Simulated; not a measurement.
What PBE and PBE0 cost for C48H26S2

C48H26S2 has 76 atoms, and is taken here with a charge of +1 and with spin multiplicity 2. A run at the PBE0-D4/def2-SVP level (838 basis functions) needed 13 s, on one NVIDIA H100 GPU and 4 threads of an AMD EPYC 7R13 (Zen 3). Every run below took under a minute.

Neighbour distances: C–S 1.69 to 1.77 Å, C–C 1.23 to 1.42 Å, S–H 1.36 to 1.37 Å, C–H 1.10 Å. Single points, computed with an electronic-structure code. Settings: def2-SVP (838 functions); unrestricted; no search from other starts; density fitting. Hardware for each run: one NVIDIA H100 GPU and 4 threads of an AMD EPYC 7R13 (Zen 3).

Method   Energy (hartree)  Wall time  Notes
PBE-D4   −2636.51848       8.1 s      started from an earlier run
PBE0-D4  −2636.67066       13 s

No cost ratio is given, since the runs differ in settings.

The PBE0-D4 run was launched with:
    dft run in.yaml --threads 4 --pin off --events-out ev --progress --plain --max-ram 41984MiB --backend cuda --devices 0, --max-vram 37GiB

Each time is the wall time of a single run on a shared host, where other jobs can slow it. Other jobs may have used the GPU too. The program was a development build of December 2026, and later builds may differ in speed. Results belong to these settings; their convergence is not shown here.
